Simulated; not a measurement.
# The cost of calculations on C3H5BrClF

C3H5BrClF (SMILES CC(F)(Cl)CBr) has 11 atoms, and is taken here as neutral and with spin multiplicity 1. A run at the CCSD(T)/def2-SVP level (131 basis functions) finished in 19 s, on 4 threads of an Arm Neoverse V1. Every run below took under a minute.

Neighbour distances include: C–Br 1.96 Å, C–Cl 1.83 Å, C–F 1.36 Å, C–C 1.51 to 1.52 Å. Single points, run with an electronic-structure code. Each run used 4 threads of an Arm Neoverse V1.
- MP2 (def2-TZVPP, 284 functions; 18 frozen orbitals): 6.6 s; energy −3249.20253 hartree, correlation energy −1.23070 hartree
- CCSD(T) (def2-SVP, 131 functions; 18 frozen orbitals): 19 s; energy −3248.28820 hartree, correlation energy −1.04686 hartree

No cost ratio is given, since the runs differ in settings.

Another geometry was used too. Neighbour distances include: C–Br 1.94 Å, C–Cl 1.81 Å, C–F 1.37 Å, C–C 1.51 to 1.52 Å. Single point, computed with an electronic-structure code. Settings: def2-SVP (131 functions); no search from other starts. r²SCAN-D4 took 1.5 s on 4 threads of an Arm Neoverse V1. Result: energy −3250.76635 hartree.

The CCSD(T)/def2-SVP run was launched with `dft run input.yaml --threads 4 --pin off --max-ram 7830MiB --events-out events.jsonl --progress --plain --runs-dir runs`.

Times are wall-clock times, each measured once on a host shared with other jobs, which makes it rough. The times of the program are those of a development build of December 2026. Unless noted, its times include a search for a lower state from other starts. The results hold for the settings shown, and need not be converged.
